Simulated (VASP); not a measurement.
# BPF2 at 3 levels of theory: results, times and hardware

The system is a slab of composition BPF2. A run at the HSE06-D3(BJ) level (4 atoms, 9×9×1 k mesh) finished in 66 min in VASP, with 1 MPI rank on an Intel Xeon 6975P-C (Granite Rapids).

Cell: 4 atoms, edges of 3.280, 3.280 and 32.000 Å, angles of 90°, 90° and 120°. Single points with forces and stress, run with VASP 6.6.1. Settings: a 9×9×1 k mesh; no spin polarisation.
- PBE-D3(BJ) (plane waves to 520 eV with PAW (B, F, P)): 39 s with 1 MPI rank on an Intel Xeon 6975P-C (Granite Rapids); gap 0.91 eV, largest force 0.231 eV/Å
- r²SCAN (plane waves to 580 eV with PAW (B, F, P)): 9.7 min with 1 MPI rank on an Intel Xeon; gap 1.20 eV, largest force 0.485 eV/Å
- HSE06-D3(BJ) (plane waves to 520 eV with PAW (B, F, P)): 66 min with 1 MPI rank on an Intel Xeon 6975P-C (Granite Rapids); gap 2.05 eV, largest force 0.727 eV/Å

No ratio to PBE-D3(BJ) is drawn for r²SCAN or HSE06-D3(BJ), since the runs differ in hardware or settings. From PBE-D3(BJ) to HSE06-D3(BJ) the gap goes from 0.91 to 2.05 eV. The times of r²SCAN and HSE06-D3(BJ) include a first step with PBE, which took 1.8 min and 38 s.

Each step of the HSE06-D3(BJ) run was launched with `mpirun -np 1 vasp_std > vasp.out`.

Each time is the wall time of a single run on a host shared with other jobs, which makes it rough. Gaps lie between the cell's highest filled and lowest empty level on the k mesh. The results hold for the settings shown, and need not be converged.
